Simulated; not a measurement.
# NaBS2O8 at 2 levels of theory: results, times and hardware

The system is a periodic cell of composition NaBS2O8. A run at the r²SCAN level (24 atoms, 5×3×4 k mesh) took 90 s, on 1 thread of an Intel Xeon Platinum 8375C (Ice Lake). Every run below took under five minutes.

Cell: 24 atoms, space group P2/c, edges of 5.553, 7.688 and 7.886 Å, angles of 90°, 108.7° and 90°, 13.29 Å³ per atom. Single points with forces, stress, populations and field gradients, computed with an electronic-structure code. Settings: a 5×3×4 k mesh; no spin polarisation. Hardware for each run: 1 thread of an Intel Xeon Platinum 8375C (Ice Lake).

| Method | Basis | Gap (eV) | Pressure (GPa) | Largest force (eV/Å) | Wall time | Notes |
| --- | --- | --- | --- | --- | --- | --- |
| PBE | PAW, 420 eV | 6.07 | 1.1 | 0.340 | 47 s | also fields on a grid |
| r²SCAN | PAW, 500 eV | 6.77 | −3.7 | 0.487 | 90 s |  |

No cost ratio is given, since the runs differ in settings.

The r²SCAN run was launched with `dft run input.yaml --threads 1 --pin off --max-ram 2560MiB --backend cpu --events-out ev --progress --plain --runs-dir out`.

Times are wall-clock times, each measured once on a shared host, where other jobs can slow it. The times of the program are those of a development build of December 2026. Gaps are read on the k mesh, which can miss the band edges. Results belong to these settings; their convergence is not shown here.
